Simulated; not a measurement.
How long does CCSD(T) take for C3H10B2?

C3H10B2 has 15 atoms, and is taken here as neutral and with spin multiplicity 1. A run at the CCSD(T)/def2-TZVPP level (295 basis functions) needed 5.7 min, on 4 threads of an Intel Xeon Platinum 8488C (Sapphire Rapids). Every run below took under ten minutes.

Neighbour distances: C–C 1.51 to 1.58 Å, B–C 1.54 to 1.97 Å, C–H 1.08 to 1.12 Å, B–H 1.19 to 1.20 Å. Single points, computed with an electronic-structure code. Each one ran with 4 threads of an Intel Xeon Platinum 8488C (Sapphire Rapids).

Method     Basis                       Energy (hartree)  Correlation energy (hartree)  HOMO–LUMO gap (eV)  Dipole (D)  Wall time  Notes
PBE-D4     def2-TZVPP (295 functions)  −169.79249        –                             5.70                1.18        2.3 s      also forces
r²SCAN-D4  def2-TZVPP (295 functions)  −169.93792        –                             6.31                1.17        3.5 s      also forces
B3LYP-D4   def2-TZVPP (295 functions)  −170.08436        –                             7.41                1.11        3.9 s      also forces
PBE0-D4    def2-TZVPP (295 functions)  −169.83391        –                             7.83                –           2.3 s
ωB97X-V    def2-TZVPP (295 functions)  −170.00717        –                             12.21               –           6.0 s
B2PLYP     def2-TZVPP (295 functions)  −169.87207        –                             –                   –           4.9 s      5 frozen orbitals
MP2        def2-QZVPP (585 functions)  −169.60643        −0.80124                      –                   –           24 s       5 frozen orbitals
CCSD(T)    def2-TZVPP (295 functions)  −169.64073        −0.84398                      –                   –           5.7 min    5 frozen orbitals

At the same numerical settings on the same kind of machine, r²SCAN-D4/def2-TZVPP took about 1.5 times as long as PBE-D4/def2-TZVPP, and B3LYP-D4/def2-TZVPP about 1.7 times. No ratio to PBE-D4/def2-TZVPP is drawn for the other higher levels, since the runs differ in settings.

The CCSD(T)/def2-TZVPP run was launched with:
    dft run in.yaml --threads 4 --pin off --events-out ev --progress --plain --max-ram 10444MiB

Each time is the wall time of a single run on a host shared with other jobs, which makes it rough. The program was a development build of December 2026, and later builds may differ in speed. Unless noted, its times include a search for a lower state from other starts. The results hold for the settings shown, and need not be converged.
